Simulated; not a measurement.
# The cost of calculations on AlBSiH5

AlBSiH5 has 8 atoms, and is taken here as neutral and with spin multiplicity 2. A run at the r²SCAN-D4/def2-SVP level (75 basis functions) needed 2.3 s, on 1 thread of an Intel Xeon 6975P-C (Granite Rapids). Every run below took under ten seconds.

Neighbour distances: Al–Si 2.52 Å, B–Si 1.93 Å, Al–H 1.57 to 1.59 Å, B–H 1.17 to 1.18 Å. Single points, run with an electronic-structure code. Settings: unrestricted. Each one ran with 1 thread of an Intel Xeon 6975P-C (Granite Rapids).
- r²SCAN-D4 (def2-SVP, 75 functions; no search from other starts): 2.3 s; energy −559.36500 hartree
- HF (STO-3G, 28 functions): 0.20 s; energy −551.73061 hartree

No ratio is drawn from the two times, since the runs differ in settings.

The r²SCAN-D4/def2-SVP run was launched with `dft run input.yaml --threads 1 --pin off --max-ram 2610MiB --events-out events.jsonl --progress --plain --runs-dir runs`.

Each time is the wall time of a single run on a shared host, where other jobs can slow it. The times of the program are those of a development build of December 2026. Unless noted, its times include a search for a lower state from other starts. Results belong to these settings; their convergence is not shown here.
